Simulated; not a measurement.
What r²SCAN and CCSD(T) cost for C4H8BP

C4H8BP (SMILES CC#CB(C)P) has 14 atoms, and is taken here as neutral and with spin multiplicity 1. A run at the CCSD(T)/def2-SVP level (128 basis functions) finished in 32 s, on 2 threads of an Intel Xeon at 2.7 GHz. Every run below took under a minute.

Neighbour distances include: B–P 1.92 Å, C–C 1.22 to 1.46 Å, B–C 1.52 to 1.58 Å, P–H 1.42 Å. Single points, run with an electronic-structure code. Hardware for each run: 2 threads of an Intel Xeon at 2.7 GHz.

Method   Basis                       Energy (hartree)  Correlation energy (hartree)  HOMO–LUMO gap (eV)  Dipole (D)  Wall time  Notes
PBE0     def2-SVPD (188 functions)   −522.81279        –                             5.25                1.99        9.9 s      also forces
MP2      def2-TZVPP (309 functions)  −522.49532        −0.90142                      –                   –           20 s       10 frozen orbitals
CCSD(T)  def2-SVP (128 functions)    −522.11324        −0.83360                      –                   –           32 s       10 frozen orbitals

No ratio to PBE0/def2-SVPD is drawn for MP2/def2-TZVPP or CCSD(T)/def2-SVP, since the runs differ in settings.

Another geometry was used too. Neighbour distances include: B–P 1.90 Å, C–C 1.21 to 1.44 Å, B–C 1.50 to 1.58 Å, P–H 1.38 Å. Single point, run with an electronic-structure code. Settings: def2-SVP (128 functions); no search from other starts. r²SCAN-D4 took 3.6 s on 2 threads of an Intel Xeon at 2.7 GHz. Result: energy −523.01670 hartree.

The CCSD(T)/def2-SVP run was launched with:
    dft run input.yaml --threads 2 --pin off --max-ram 4350MiB --events-out events.jsonl --progress --plain --runs-dir runs

Each time is the wall time of a single run on a host shared with other jobs, which makes it rough. The program was a development build of December 2026, and later builds may differ in speed. Unless noted, its times include a search for a lower state from other starts. Results belong to these settings; their convergence is not shown here.
